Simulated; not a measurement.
# How long does r²SCAN take for BeF2?

The system is a periodic cell of composition BeF2. A run at the r²SCAN level (24 atoms, 4×4×4 k mesh) finished in 6.6 min, on 1 thread of an Arm Neoverse V1. Every run below took under ten minutes.

Cell: 24 atoms, space group Im-3, edges of 8.319 Å, angles of 109.5°, 18.47 Å³ per atom. Single points with forces and stress, run with an electronic-structure code. Settings: no spin polarisation. Each one ran with 1 thread of an Arm Neoverse V1.

| Method | Basis | k mesh | Gap (eV) | Pressure (GPa) | Largest force (eV/Å) | Wall time | Notes |
| --- | --- | --- | --- | --- | --- | --- | --- |
| PBE | PAW, 420 eV | 2×2×2 | 7.88 | 0.0 | 0.002 | 5.7 s |  |
| r²SCAN | PAW, 500 eV | 4×4×4 | 8.87 | −1.9 | 0.183 | 6.6 min | also bands on a path, DOS, populations and fields on a grid |

No cost ratio is given, since the runs differ in settings.

The r²SCAN run was launched with `dft run input.yaml --threads 1 --pin off --max-ram 2560MiB --backend cpu --events-out ev --progress --plain --runs-dir out`.

Times are wall-clock times, each measured once on a shared host, where other jobs can slow it. The program was a development build of December 2026, and later builds may differ in speed. Gaps are read on the k mesh, which can miss the band edges. The results hold for the settings shown, and need not be converged.
